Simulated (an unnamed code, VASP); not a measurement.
How long does r²SCAN take for EuAuSb?

The system is a crystal of composition EuAuSb. A run at the r²SCAN level (6 atoms, 5×5×2 shifted k mesh) took 17 min in VASP, with 1 MPI rank on an Intel Xeon.

Starting cell: 6 atoms, space group P6_3/mmc, edges of 4.177, 4.177 and 10.711 Å, angles of 90°, 90° and 120°, 26.97 Å³ per atom. Relaxations of cell and atoms, run with the unnamed code. Further output: populations. Settings: plane waves to 420 eV with PAW; a 6×6×2 k mesh; spin-polarised. Each run used 8 threads of an Arm Neoverse V1.

Method  Relaxed volume (Å³/atom)  Gap (eV)  Net moment (μB)
PBE     27.00                     none      13.94
PBEsol  25.17                     none      13.94

Another cell: 6 atoms, space group P6_3/mmc, edges of 4.690, 4.690 and 8.524 Å, angles of 90°, 90° and 120°, 27.06 Å³ per atom. Single point with forces, stress and populations, computed with VASP 6.6.1. Settings: plane waves to 520 eV with PAW (Au, Eu, Sb); a 5×5×2 shifted k mesh; spin-polarised. r²SCAN took 17 min with 1 MPI rank on an Intel Xeon. Result: gap 0.05 eV, pressure −0.3 GPa.

The time of r²SCAN includes a first step with PBE, which took 3.1 min.

Each step of the r²SCAN run was launched with:
    mpirun -np 1 vasp_std > vasp.out

Each time is the wall time of a single run on a shared host, where other jobs can slow it. Gaps are read on the k mesh, which can miss the band edges. Some runs may not have reached the lowest state. Results belong to these settings; their convergence is not shown here.
